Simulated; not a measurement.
# C2H6BNS2 at 2 levels of theory: results, times and hardware

C2H6BNS2 (SMILES CC1SSB1N) has 12 atoms, and is taken here as neutral and with spin multiplicity 1. A geometry optimisation at the PBE0-D4/def2-SVP level (122 basis functions) took 52 s, on 2 threads of an Arm Neoverse V2. Every run below took under a minute.

Neighbour distances at the start include: S–S 2.08 Å, C–S 1.78 Å, B–S 1.98 Å, C–C 1.57 Å. Geometry optimisations, run with an electronic-structure code.
- HF (6-31G, 74 functions): 46 s on 1 thread of an Arm Neoverse V1; energy −953.32571 hartree, dipole 5.23 D
- PBE0-D4 (def2-SVP, 122 functions): 52 s on 2 threads of an Arm Neoverse V2; energy −955.05720 hartree, dipole 4.01 D

No cost ratio is given, since the runs differ in hardware and settings.

The PBE0-D4/def2-SVP run was launched with `dft run input.yaml --threads 2 --pin off --max-ram 3072MiB --backend cpu --events-out ev --progress --plain --runs-dir out`.

Times are wall-clock times, each measured once on a shared host, where other jobs can slow it. The times of the program are those of a development build of December 2026. Unless noted, its times include a search for a lower state from other starts. The results hold for the settings shown, and need not be converged.
